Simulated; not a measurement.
# How long does CCSD(T) take for C3H9FO3Si?

C3H9FO3Si has 17 atoms, and is taken here as neutral and with spin multiplicity 1. A run at the CCSD(T)/def2-TZVPP level finished in 12 s, on one NVIDIA H100 GPU and 2 threads of an AMD EPYC 7R13 (Zen 3). Every run below took under a minute.

Neighbour distances: Si–F 1.62 Å, Si–O 1.63 Å, C–O 1.40 Å, C–H 1.10 Å. Single points, computed with an electronic-structure code. Settings: def2-TZVPP.

| Method | Energy (hartree) | Dipole (D) | Wall time | Hardware | Notes |
| --- | --- | --- | --- | --- | --- |
| LDA | −730.61221 | 0.25 | 4.9 s | 8 threads, Intel Xeon at 2.5 GHz (Skylake/Cascade Lake) | also forces |
| PBE-D4 | −734.49454 | 0.27 | 5.7 s | 8 threads, Intel Xeon at 2.5 GHz (Skylake/Cascade Lake) | also forces |
| B97M-V | −734.96064 | 0.28 | 16 s | 8 threads, Intel Xeon at 2.5 GHz (Skylake/Cascade Lake) | also forces |
| r²SCAN-D4 | −734.89278 | 0.26 | 9.0 s | 8 threads, Intel Xeon at 2.5 GHz (Skylake/Cascade Lake) | also forces |
| B3LYP-D4 | −735.18905 | 0.25 | 13 s | 8 threads, Intel Xeon at 2.5 GHz (Skylake/Cascade Lake) | also forces |
| PBE0-D4 | −734.54203 | 0.26 | 13 s | 8 threads, Intel Xeon at 2.5 GHz (Skylake/Cascade Lake) | also forces |
| ωB97M-V | −734.96788 | 0.24 | 26 s | 8 threads, Intel Xeon at 2.5 GHz (Skylake/Cascade Lake) | also forces |
| B2PLYP | −734.71492 | – | 16 s | 8 threads, Intel Xeon at 2.5 GHz (Skylake/Cascade Lake) |  |
| MP2 | −733.80276 | – | 13 s | 8 threads, Intel Xeon at 2.5 GHz (Skylake/Cascade Lake) |  |
| CCSD(T) | −733.90649 | – | 12 s | 1 × NVIDIA H100 + 2 threads, AMD EPYC 7R13 (Zen 3) |  |

At the same numerical settings on the same kind of machine, r²SCAN-D4 took about 1.6 times as long as PBE-D4, and ωB97M-V about 4.6 times. No ratio to PBE-D4 is drawn for B2PLYP, MP2 or CCSD(T), since the runs differ in hardware or settings.

The MP2 run was launched with `dft run input.yaml --threads 8 --pin off --max-ram 18432MiB --backend cpu --events-out ev --progress --plain --runs-dir out`.

Times are wall-clock times, each measured once on a shared host, where other jobs can slow it. Other jobs may have used the GPU too. The program was a development build of December 2026, and later builds may differ in speed. Unless noted, its times include a search for a lower state from other starts. The results hold for the settings shown, and need not be converged.
